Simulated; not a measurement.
# Timings for Ba3Ca: PBE and r²SCAN

The system is a crystal of composition Ba3Ca. A relaxation of cell and atoms at the r²SCAN level (4 atoms, 8×8×8 k mesh) finished in 85 s, on 1 thread of a virtual AMD Turin (Zen 5). Every run below took under five minutes.

Starting cell: 4 atoms, space group Fm-3m, edges of 6.987 Å, angles of 60°, 60.31 Å³ per atom. Relaxations of cell and atoms, computed with an electronic-structure code. Settings: an 8×8×8 k mesh; no spin polarisation.
- PBE (plane waves to 420 eV with PAW): 31 s on 1 thread of an Arm Neoverse V2; relaxed volume 57.21 Å³/atom, no gap
- r²SCAN (plane waves to 500 eV with PAW; also fields on a grid): 85 s on 1 thread of a virtual AMD Turin (Zen 5); relaxed volume 59.01 Å³/atom, no gap

No cost ratio is given, since the runs differ in hardware and settings.

The r²SCAN run was launched with `dft run input.yaml --threads 1 --pin off --max-ram 3072MiB --backend cpu --events-out ev --progress --plain --runs-dir out`.

Times are wall-clock times, each measured once on a shared host, where other jobs can slow it. The program was a development build of December 2026, and later builds may differ in speed. Results belong to these settings; their convergence is not shown here.
